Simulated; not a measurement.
# The cost of calculations on RbO3I

The system is a crystal of composition RbO3I. A run at the r²SCAN level (10 atoms, 6×6×6 k mesh) took 47 s, on 1 thread of an Arm Neoverse V2.

Cell: 10 atoms, space group R-3, edges of 7.299 Å, angles of 51.3°, 21.89 Å³ per atom. Single points with forces and stress, computed with an electronic-structure code. Settings: a 6×6×6 k mesh; no spin polarisation. Each run used 1 thread of an Arm Neoverse V2.

| Method | Basis | Gap (eV) | Pressure (GPa) | Largest force (eV/Å) | Wall time | Notes |
| --- | --- | --- | --- | --- | --- | --- |
| PBE | PAW, 420 eV | 4.09 | 0.0 | 0.004 | 3.5 min | also bands on a path, DOS, Bader charges, populations and fields on a grid |
| r²SCAN | PAW, 500 eV | 4.61 | −2.8 | 0.784 | 47 s |  |

No ratio is drawn from the two times, since the runs differ in settings.

Starting cell: 10 atoms, space group R-3, edges of 7.062 Å, angles of 51.7°, 20.01 Å³ per atom. Relaxation of cell and atoms, computed with an electronic-structure code. Further output: fields on a grid. Settings: plane waves to 500 eV with PAW; a 4×4×4 k mesh; no spin polarisation. r²SCAN+rVV10 took 98 s on 4 threads of an Arm Neoverse N1. Result: relaxed volume 20.04 Å³/atom, gap 4.78 eV.

The r²SCAN run was launched with `dft run input.yaml --threads 1 --pin off --max-ram 2560MiB --backend cpu --events-out ev --progress --plain --runs-dir out`.

Times are wall-clock times, each measured once on a shared host, where other jobs can slow it. The program was a development build of December 2026, and later builds may differ in speed. Gaps are read on the k mesh, which can miss the band edges. The results hold for the settings shown, and need not be converged.
